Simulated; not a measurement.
# Mg2In30O48: results and run times by method

The system is a supercell of composition Mg2In30O48 with a charge of −2 per cell. A run at the HSE06 level (80 atoms, 1×1×1 shifted k mesh) finished in 25 s, on one NVIDIA GB200 GPU and 8 threads of an Arm Neoverse V2.

Cell: 80 atoms, edges of 10.161 Å, angles of 90°, 13.12 Å³ per atom. Single point with forces, populations and analysis of states, computed with an electronic-structure code. Settings: plane waves to 420 eV with PAW; a 1×1×1 shifted k mesh; no spin polarisation; symmetry off. HSE06 took 25 s on one NVIDIA GB200 GPU and 8 threads of an Arm Neoverse V2. Result: gap 3.49 eV, largest force 0.207 eV/Å.

Starting cell: 80 atoms, edges of 10.161 Å, angles of 90°, 13.12 Å³ per atom. Its atoms' positions may differ from those above. Relaxation of the atoms, run with an electronic-structure code. Further output: populations. Settings: plane waves to 420 eV with PAW; a 1×1×1 shifted k mesh; no spin polarisation; symmetry off. PBEsol took 5.2 s on one NVIDIA GB200 GPU and 8 threads of an Arm Neoverse V2. Result: gap 2.06 eV.

The HSE06 run was launched with `dft run in.yaml --threads 8 --pin off --max-ram 118750MiB --runs-dir r --events-out ev --progress --plain --backend cuda --devices 0, --max-vram 170GiB`.

Times are wall-clock times, each measured once on a shared host, where other jobs can slow it. Other jobs may have used the GPU too. The program was a development build of December 2026, and later builds may differ in speed. Gaps lie between the cell's highest filled and lowest empty level on the k mesh. Results belong to these settings; their convergence is not shown here.
